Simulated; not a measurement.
# What PBE and r²SCAN cost for BeS

The system is a crystal of composition BeS. A run at the r²SCAN level (2 atoms, 8×8×8 k mesh) needed 19 s, on 1 thread of an AMD EPYC 7R43 (Zen 3).

Starting cell: 2 atoms, space group Fmm2, edges of 4.126, 3.809 and 3.036 Å, angles of 73.2°, 62.1° and 44.8°, 14.81 Å³ per atom. Relaxation of cell and atoms, run with an electronic-structure code. Settings: plane waves to 420 eV with PAW; a 5×5×5 k mesh; no spin polarisation. PBE took 29 s on 1 thread of an AMD EPYC 7R43 (Zen 3). Result: relaxed volume 19.83 Å³/atom, gap 3.53 eV.

Another cell: 2 atoms, space group Fmm2, edges of 5.382, 3.454 and 4.798 Å, angles of 79.6°, 39.1° and 61.3°, 23.13 Å³ per atom. Single point with forces and stress, run with an electronic-structure code. Settings: plane waves to 500 eV with PAW; an 8×8×8 k mesh; no spin polarisation. r²SCAN took 19 s on 1 thread of an AMD EPYC 7R43 (Zen 3). Result: gap 4.28 eV, pressure −0.4 GPa.

The r²SCAN run was launched with `dft run input.yaml --threads 1 --pin off --max-ram 2560MiB --backend cpu --events-out ev --progress --plain --runs-dir out`.

Each time is the wall time of a single run on a shared host, where other jobs can slow it. The times of the program are those of a development build of December 2026. Gaps are read on the k mesh, which can miss the band edges. The results hold for the settings shown, and need not be converged.
